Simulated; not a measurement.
# What PBEsol and r²SCAN cost for Ga15BAs16

The system is a periodic cell of composition Ga15BAs16. A run at the r²SCAN level (64 atoms, 1×1×1 shifted k mesh) needed 11 s, on one NVIDIA H100 GPU and 4 threads of an AMD EPYC 7R13 (Zen 3). Every run below took under a minute.

Cell: 64 atoms, edges of 11.206 Å, angles of 90°, 21.98 Å³ per atom. Single point with forces, populations and analysis of states, computed with an electronic-structure code. Settings: plane waves to 500 eV with PAW; a 1×1×1 shifted k mesh; no spin polarisation; symmetry off. r²SCAN took 11 s on one NVIDIA H100 GPU and 4 threads of an AMD EPYC 7R13 (Zen 3). Result: gap 1.68 eV, largest force 0.169 eV/Å.

Starting cell: 64 atoms, space group P1, edges of 11.213 Å, angles of 90°, 22.03 Å³ per atom. Relaxation of the atoms and part of the cell, run with an electronic-structure code. Further output: populations and fields on a grid. Settings: plane waves to 420 eV with PAW; a 1×1×1 shifted k mesh; no spin polarisation; symmetry off. PBEsol took 22 s on one NVIDIA H100 GPU and 4 threads of an AMD EPYC 7R13 (Zen 3). Result: relaxed volume 21.98 Å³/atom, gap 1.23 eV.

The r²SCAN run was launched with `dft run in.yaml --threads 4 --pin off --max-ram 42750MiB --runs-dir r --events-out ev --progress --plain --backend cuda --devices 0, --max-vram 37GiB`.

Times are wall-clock times, each measured once on a host shared with other jobs, which makes it rough. Other jobs may have used the GPU too. The program was a development build of December 2026, and later builds may differ in speed. Gaps are read on the k mesh, which can miss the band edges. The results hold for the settings shown, and need not be converged.
